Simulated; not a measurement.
# Timings for Ca: PBE, HSE06 and more

The system is a periodic cell of composition Ca. A run at the HSE06 level (1 atom, 1×1×1 k mesh) needed 10 s, on 4 threads of an Intel Xeon 6975P-C (Granite Rapids). Every run below took under ten minutes.

Cell: 1 atom, edges of 14.000, 14.400 and 14.800 Å, angles of 90°. Single points, run with an electronic-structure code. Settings: a 1×1×1 k mesh; spin-polarised; symmetry off. Hardware for each run: 4 threads of an Intel Xeon 6975P-C (Granite Rapids).
- PBE (plane waves to 420 eV with PAW (another set)): 15 s; gap 1.82 eV
- r²SCAN (plane waves to 500 eV with PAW (another set); also fields on a grid): 5.6 min; gap 2.16 eV
- HSE06 (plane waves to 420 eV with PAW (another set)): 10 s; gap 2.69 eV
- PBE0 (plane waves to 420 eV with PAW (another set)): 9.2 s; gap 3.37 eV

No ratio to PBE is drawn for r²SCAN, HSE06 or PBE0, because of different settings or possibly different states.

The HSE06 run was launched with `dft run input.yaml --threads 4 --pin off --max-ram 8192MiB --backend cpu --events-out ev --progress --plain --runs-dir out`.

Times are wall-clock times, each measured once on a host shared with other jobs, which makes it rough. The times of the program are those of a development build of December 2026. With spin, its times can include a search for a lower state. Gaps lie between the cell's highest filled and lowest empty level on the k mesh. Some runs may not have reached the lowest state. The results hold for the settings shown, and need not be converged.
